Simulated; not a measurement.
# Timings for W16CuS32: r²SCAN and HSE06

The system is a slab of composition W16CuS32. A run at the HSE06 level (49 atoms, 1×1×1 k mesh) finished in 52 s, on one NVIDIA GB200 GPU and 8 threads of an Arm Neoverse V2.

Cell: 49 atoms, edges of 12.581, 12.581 and 18.000 Å, angles of 90°, 90° and 120°. Single points with forces, populations and analysis of states, run with an electronic-structure code. Settings: a 1×1×1 k mesh; spin-polarised. Each one ran with one NVIDIA GB200 GPU and 8 threads of an Arm Neoverse V2.

| Method | Basis | Gap (eV) | Largest force (eV/Å) | Net moment (μB) | Wall time |
| --- | --- | --- | --- | --- | --- |
| r²SCAN | PAW, 500 eV | 0.51 | 0.218 | 1.00 | 9.6 s |
| HSE06 | PAW, 420 eV | – | 0.635 | – | 52 s |

No ratio is drawn from the two times, since the runs differ in settings. At one k point in this cell, the results of HSE06 may be off.

The HSE06 run was launched with `dft run in.yaml --threads 8 --pin off --max-ram 118750MiB --runs-dir r --events-out ev --progress --plain --backend cuda --devices 0, --max-vram 170GiB`.

Each time is the wall time of a single run on a host shared with other jobs, which makes it rough. Other jobs may have used the GPU too. The times of the program are those of a development build of December 2026. With spin, its times can include a search for a lower state. Gaps lie between the cell's highest filled and lowest empty level on the k mesh. Results belong to these settings; their convergence is not shown here.
